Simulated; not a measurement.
How long does MP2 take for CHBrClF?

CHBrClF has 5 atoms, and is taken here with a charge of −1 and with spin multiplicity 2. A run at the MP2/aug-pcseg-2 level (224 basis functions) needed 82 s, on 1 thread of an Intel Xeon 6975P-C (Granite Rapids). Every run below took under five minutes.

Neighbour distances: C–Br 1.94 Å, C–Cl 1.76 Å, C–F 1.34 Å, C–H 1.09 Å. Single point, run with an electronic-structure code. Settings: def2-TZVPD (189 functions); unrestricted; no search from other starts. PBE0 took 14 s on 1 thread of an Arm Neoverse V1. Result: energy −3172.36520 hartree.

Another geometry was used too. Neighbour distances: C–Br 1.93 Å, C–Cl 1.75 Å, C–F 1.34 Å, C–H 1.09 Å. Single point, computed with an electronic-structure code. Settings: aug-pcseg-2 (224 functions); unrestricted. MP2 (16 frozen orbitals) took 82 s on 1 thread of an Intel Xeon 6975P-C (Granite Rapids). Result: energy −3170.67864 hartree, correlation energy −0.83133 hartree.

The MP2/aug-pcseg-2 run was launched with:
    dft run in.yaml --threads 1 --pin off --max-ram 3480MiB --events-out events.jsonl --progress --plain --runs-dir runs

Each time is the wall time of a single run on a host shared with other jobs, which makes it rough. The program was a development build of December 2026, and later builds may differ in speed. Unless noted, its times include a search for a lower state from other starts. Results belong to these settings; their convergence is not shown here.
